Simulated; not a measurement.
GaSiH4OF3: results and run times by method

GaSiH4OF3 has 10 atoms, and is taken here as neutral and with spin multiplicity 1. A run at the CCSD(T)/def2-SVP level (126 basis functions) took 40 s, on 2 threads of an Arm Neoverse V2.

Neighbour distances include: Ga–F 1.75 to 1.87 Å, Ga–O 1.97 Å, Si–F 1.65 to 2.03 Å, Si–O 1.77 Å. Single points, computed with an electronic-structure code. Each run used 2 threads of an Arm Neoverse V2.

Method   Basis                       Energy (hartree)  Correlation energy (hartree)  Wall time  Notes
MP2      def2-TZVPP (270 functions)  −2589.45699       −1.35702                      12 s       18 frozen orbitals
CCSD(T)  def2-SVP (126 functions)    −2588.37074       −1.10466                      40 s       18 frozen orbitals

No ratio is drawn from the two times, since the runs differ in settings.

The CCSD(T)/def2-SVP run was launched with:
    dft run input.yaml --threads 2 --pin off --max-ram 6090MiB --events-out events.jsonl --progress --plain --runs-dir runs

Each time is the wall time of a single run on a host shared with other jobs, which makes it rough. The times of the program are those of a development build of December 2026. Unless noted, its times include a search for a lower state from other starts. The results hold for the settings shown, and need not be converged.
